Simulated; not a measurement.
# What LDA and CCSD(T) cost for C3H9MoNOS2

C3H9MoNOS2 (SMILES C[O][Mo](=[S])(=[S])[N](C)C) has 17 atoms, and is taken here as neutral and with spin multiplicity 1. A run at the CCSD(T)/def2-TZVPP level (421 basis functions) took 41 s, on one NVIDIA H100 GPU and 4 threads of an AMD EPYC 7R13 (Zen 3). Every run below took under a minute.

Neighbour distances include: Mo–S 2.11 Å, Mo–O 1.86 Å, Mo–N 1.91 Å, C–O 1.41 Å. Single points, run with an electronic-structure code. Settings: core potential. Each run used one NVIDIA H100 GPU and 4 threads of an AMD EPYC 7R13 (Zen 3).

| Method | Basis | Energy (hartree) | Correlation energy (hartree) | HOMO–LUMO gap (eV) | Wall time | Notes |
| --- | --- | --- | --- | --- | --- | --- |
| LDA | def2-TZVPP (421 functions) | −1109.65405 | – | 2.46 | 3.4 s |  |
| BLYP-D4 | def2-TZVPP (421 functions) | −1114.52499 | – | 2.45 | 3.2 s |  |
| B97M-V | def2-TZVPP (421 functions) | −1114.36256 | – | 2.82 | 4.0 s |  |
| r²SCAN | def2-TZVPP (421 functions) | −1114.44097 | – | – | 13 s |  |
| CAM-B3LYP-D4 | def2-TZVPP (421 functions) | −1114.43212 | – | 6.37 | 2.9 s |  |
| HSE06-D4 | def2-TZVPP (421 functions) | −1113.98145 | – | 3.44 | 2.5 s |  |
| PBE0-D4 | def2-TZVPP (421 functions) | −1114.01008 | – | 4.19 | 2.6 s |  |
| B2PLYP | def2-TZVPP (421 functions) | −1114.05535 | – | – | 3.3 s | 15 frozen orbitals |
| MP2 | def2-QZVPP (776 functions) | −1113.07491 | −2.11386 | – | 8.5 s | 15 frozen orbitals |
| RPA@PBE | def2-TZVPP (421 functions) | −1113.76282 | −2.95543 | – | 3.8 s | 15 frozen orbitals |
| CCSD(T) | def2-TZVPP (421 functions) | −1112.96890 | −2.04688 | – | 41 s | 15 frozen orbitals |

No ratio to LDA/def2-TZVPP is drawn for the higher levels, because of different settings or a GPU on a shared host.

The CCSD(T)/def2-TZVPP run was launched with `dft run in.yaml --threads 4 --pin off --events-out ev --progress --plain --max-ram 41984MiB --backend cuda --devices 0, --max-vram 37GiB`.

Each time is the wall time of a single run on a host shared with other jobs, which makes it rough. Other jobs may have used the GPU too. The program was a development build of December 2026, and later builds may differ in speed. Unless noted, its times include a search for a lower state from other starts. Results belong to these settings; their convergence is not shown here.
